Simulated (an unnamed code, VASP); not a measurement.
# How long does r²SCAN take for Na2PtH6?

The system is a crystal of composition Na2PtH6. A relaxation of cell and atoms at the r²SCAN+rVV10 level (9 atoms, 6×6×4 k mesh) took 28 min in VASP, with 1 MPI rank on an Intel Xeon.

Starting cell: 9 atoms, space group P4/mmm, edges of 3.429, 3.429 and 7.727 Å, angles of 90°, 10.10 Å³ per atom. Relaxation of cell and atoms, computed with VASP 6.6.1. Settings: plane waves to 550 eV with PAW (H, Na_pv, Pt); a 6×6×4 k mesh; no spin polarisation. r²SCAN+rVV10 took 28 min with 1 MPI rank on an Intel Xeon. Result: relaxed volume 10.02 Å³/atom, no gap.

The time of r²SCAN+rVV10 includes a first relaxation with PBE, which took 6.4 min.

Starting cell: 9 atoms, space group P4/mmm, edges of 3.656, 3.656 and 7.152 Å, angles of 90°, 10.62 Å³ per atom. Relaxation of cell and atoms, computed with the unnamed code. Settings: plane waves to 420 eV with PAW; a 6×6×4 k mesh; no spin polarisation; PBEsol. Result: relaxed volume 10.10 Å³/atom, no gap.

Each step of the r²SCAN+rVV10 run was launched with `mpirun -np 1 vasp_std > vasp.out`.

Each time is the wall time of a single run on a host shared with other jobs, which makes it rough. Results belong to these settings; their convergence is not shown here.
